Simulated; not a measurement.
# C2H5O3: results and run times by method

C2H5O3 (SMILES [O]CC(O)O) has 10 atoms, and is taken here as neutral and with spin multiplicity 2. A run at the r²SCAN-D4/def2-SVP level (95 basis functions) needed 2.9 s, on 2 threads of an Arm Neoverse V2. Every run below took under ten seconds.

Neighbour distances: C–O 1.29 to 1.36 Å, C–C 1.67 Å, O–H 0.97 Å, C–H 1.09 to 1.11 Å. Single points, computed with an electronic-structure code. Settings: unrestricted. Each run used 2 threads of an Arm Neoverse V2.

| Method | Basis | Energy (hartree) | Wall time | Notes |
| --- | --- | --- | --- | --- |
| r²SCAN-D4 | def2-SVP (95 functions) | −304.42031 | 2.9 s | no search from other starts |
| HF | STO-3G (30 functions) | −299.16814 | 0.26 s |  |

No ratio is drawn from the two times, since the runs differ in settings.

The r²SCAN-D4/def2-SVP run was launched with `dft run input.yaml --threads 2 --pin off --max-ram 4350MiB --events-out events.jsonl --progress --plain --runs-dir runs`.

Times are wall-clock times, each measured once on a host shared with other jobs, which makes it rough. The program was a development build of December 2026, and later builds may differ in speed. Unless noted, its times include a search for a lower state from other starts. The results hold for the settings shown, and need not be converged.
